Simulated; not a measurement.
# How long does CCSD(T) take for SnGeSiH4?

SnGeSiH4 has 7 atoms, and is taken here with a charge of +1 and with spin multiplicity 2. A run at the CCSD(T)/def2-SVP level (96 basis functions) needed 15 s, on 2 threads of an Intel Xeon 6975P-C (Granite Rapids). Every run below took under a minute.

Neighbour distances include: Sn–Ge 2.54 Å, Sn–Si 2.64 Å, Sn–H 2.07 Å, Ge–H 1.75 Å. Single points, run with an electronic-structure code. Settings: unrestricted; core potential. Each run used 2 threads of an Intel Xeon 6975P-C (Granite Rapids).

| Method | Basis | Energy (hartree) | Correlation energy (hartree) | Wall time | Notes |
| --- | --- | --- | --- | --- | --- |
| MP2 | def2-TZVPP (196 functions) | −2580.36548 | −0.64745 | 11 s | 18 frozen orbitals |
| CCSD(T) | def2-SVP (96 functions) | −2579.78946 | −0.44949 | 15 s | 18 frozen orbitals |

No ratio is drawn from the two times, since the runs differ in settings.

The CCSD(T)/def2-SVP run was launched with `dft run input.yaml --threads 2 --pin off --max-ram 4350MiB --events-out events.jsonl --progress --plain --runs-dir runs`.

Times are wall-clock times, each measured once on a shared host, where other jobs can slow it. The times of the program are those of a development build of December 2026. Unless noted, its times include a search for a lower state from other starts. Results belong to these settings; their convergence is not shown here.
